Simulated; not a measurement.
How long does PBE0 take for Li18?

Li18 has 18 atoms, and is taken here with a charge of −1 and with spin multiplicity 2. A run at the PBE0/def2-TZVPD level (306 basis functions) took 48 s, on 4 threads of an Intel Xeon 6975P-C (Granite Rapids).

Neighbour distances: Li–Li 2.67 to 3.20 Å. Single points, computed with an electronic-structure code. Settings: def2-TZVPD (306 functions); unrestricted; no search from other starts. Each run used 4 threads of an Intel Xeon 6975P-C (Granite Rapids).

Method   Energy (hartree)  Wall time  Notes
PBE      −135.10232        11 s       started from an earlier run
PBE0     −135.16613        48 s
r²SCAN0  −135.38179        72 s       started from an earlier run

No ratio to PBE is drawn for PBE0 or r²SCAN0, because of different settings or a start from an earlier run.

The PBE0 run was launched with:
    dft run in.yaml --threads 4 --pin off --events-out ev --progress --plain --max-ram 8704MiB

Each time is the wall time of a single run on a shared host, where other jobs can slow it. The program was a development build of December 2026, and later builds may differ in speed. Results belong to these settings; their convergence is not shown here.
